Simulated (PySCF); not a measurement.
# CH3BBrFO: results and run times by method

The system is CH3BBrFO in a periodic box. A run at the G₀W₀@PBE0 level (8 atoms, 1×1×1 k mesh) took 26 s in PySCF, on 2 threads of an Arm Neoverse V2, building on an earlier run.

Cell: 8 atoms, edges of 13.000, 13.000 and 12.000 Å, angles of 90°. Single points, run with PySCF 2.14.0. Settings: Gaussian basis def2-svp (all-electron); a 1×1×1 k mesh; no spin polarisation; integrals read from an earlier run. Each one ran with 2 threads of an Arm Neoverse V2.

| Method | Gap (eV) | Correlation energy (eV/atom) | Wall time | Notes |
| --- | --- | --- | --- | --- |
| RPA@PBE | – | −4.129 | 36 s | 13 frozen bands; time includes a second solve with a finite-size correction |
| G₀W₀@PBE0 | 13.03 | – | 26 s | 13 frozen bands |

No cost ratio is given, because of a start from an earlier run. The 13.03 eV of G₀W₀@PBE0 is a quasiparticle gap; its starting point has 9.15 eV.

The G₀W₀@PBE0 run was launched with `OMP_NUM_THREADS=2 python -u run.py > log`.

Times are wall-clock times, each measured once on a host shared with other jobs, which makes it rough. Gaps lie between the cell's highest filled and lowest empty level on the k mesh. The results hold for the settings shown, and need not be converged.
